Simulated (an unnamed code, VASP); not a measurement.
# What r²SCAN cost for RhSbSe

The system is a crystal of composition RhSbSe. A relaxation of cell and atoms at the r²SCAN+rVV10 level (12 atoms, 4×4×4 k mesh) finished in 94 s in the unnamed code, on 4 threads of an AMD EPYC 7R43 (Zen 3).

Starting cell: 12 atoms, space group P2_13, edges of 6.166 Å, angles of 90°, 19.53 Å³ per atom. Relaxation of cell and atoms, run with the unnamed code. Further output: fields on a grid. Settings: plane waves to 500 eV with PAW; a 4×4×4 k mesh; no spin polarisation. r²SCAN+rVV10 took 94 s on 4 threads of an AMD EPYC 7R43 (Zen 3). Result: relaxed volume 19.86 Å³/atom, gap 1.11 eV.

The cell is the same as at the start above. Single point with forces, stress and fields on a grid, run with VASP 6.6.1. Settings: plane waves to 500 eV with PAW (Rh_pv, Sb, Se); a 4×4×4 k mesh; no spin polarisation. PBEsol with 1 MPI rank on an Intel Xeon. Result: gap 0.92 eV, pressure 0.0 GPa, largest force 0.043 eV/Å.

The r²SCAN+rVV10 run was launched with `dft run input.yaml --threads 4 --pin off --max-ram 4608MiB --backend cpu --events-out ev --progress --plain --runs-dir out`.

Each time is the wall time of a single run on a shared host, where other jobs can slow it. The unnamed code was a development build of December 2026, and later builds may differ in speed. Gaps are read on the k mesh, which can miss the band edges. The results hold for the settings shown, and need not be converged.
